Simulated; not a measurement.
# The cost of calculations on Sn5H7

Sn5H7 has 12 atoms, and is taken here with a charge of +1 and with spin multiplicity 1. A run at the CCSD(T)/def2-SVP level (165 basis functions) finished in 2.5 min, on 4 threads of an Arm Neoverse V2, building on an earlier run. Every run below took under five minutes.

Neighbour distances: Sn–Sn 2.83 to 3.12 Å, Sn–H 1.73 to 2.07 Å. Single points, run with an electronic-structure code. Settings: no search from other starts; core potential; started from an earlier run. Each run used 4 threads of an Arm Neoverse V2.

| Method | Basis | Energy (hartree) | Correlation energy (hartree) | HOMO–LUMO gap (eV) | Wall time | Notes |
| --- | --- | --- | --- | --- | --- | --- |
| PBE-D4 | def2-TZVP (292 functions) | −1075.50759 | – | 2.04 | 6.5 s | also forces |
| r²SCAN-D4 | def2-TZVP (292 functions) | −1075.90436 | – | 2.27 | 11 s |  |
| B3LYP-D4 | def2-TZVP (292 functions) | −1075.90489 | – | 3.07 | 11 s |  |
| PBE0-D4 | def2-TZVP (292 functions) | −1075.53821 | – | 3.40 | 17 s |  |
| ωB97M-V | def2-TZVP (292 functions) | −1075.22088 | – | 6.75 | 30 s |  |
| MP2 | def2-TZVP (292 functions) | −1072.19034 | −1.59598 | – | 13 s | 20 frozen orbitals |
| CCSD(T) | def2-SVP (165 functions) | −1071.19135 | −0.63707 | – | 2.5 min | 20 frozen orbitals |

No ratio to PBE-D4/def2-TZVP is drawn for the higher levels, since the runs differ in settings.

The CCSD(T)/def2-SVP run was launched with `dft run in.yaml --threads 4 --pin off --events-out ev --progress --plain --max-ram 4787MiB`.

Each time is the wall time of a single run on a host shared with other jobs, which makes it rough. The program was a development build of December 2026, and later builds may differ in speed. The results hold for the settings shown, and need not be converged.
